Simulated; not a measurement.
HgS at 2 levels of theory: results, times and hardware

The system is a periodic cell of composition HgS. A run at the HSE06 level (64 atoms, 1×1×1 k mesh) needed 52 s, on one NVIDIA H100 GPU and 4 threads of an AMD EPYC 7R13 (Zen 3). Every run below took under a minute.

Cell: 64 atoms, edges of 11.751 Å, angles of 90°, 25.36 Å³ per atom. Single points with forces, populations and analysis of states, run with an electronic-structure code. Settings: a 1×1×1 k mesh; no spin polarisation. Each run used one NVIDIA H100 GPU and 4 threads of an AMD EPYC 7R13 (Zen 3).

Method  Basis        Gap (eV)  Largest force (eV/Å)  Wall time  Notes
r²SCAN  PAW, 500 eV  none      0.021                 9.2 s
HSE06   PAW, 420 eV  0.45      0.017                 52 s       also fields on a grid

No ratio is drawn from the two times, since the runs differ in settings.

The HSE06 run was launched with:
    dft run in.yaml --threads 4 --pin off --max-ram 42750MiB --runs-dir r --events-out ev --progress --plain --backend cuda --devices 0, --max-vram 37GiB

Times are wall-clock times, each measured once on a shared host, where other jobs can slow it. Other jobs may have used the GPU too. The times of the program are those of a development build of December 2026. Gaps are read on the k mesh, which can miss the band edges. The 1×1×1 mesh is coarse, and a denser one would cost more. Results belong to these settings; their convergence is not shown here.
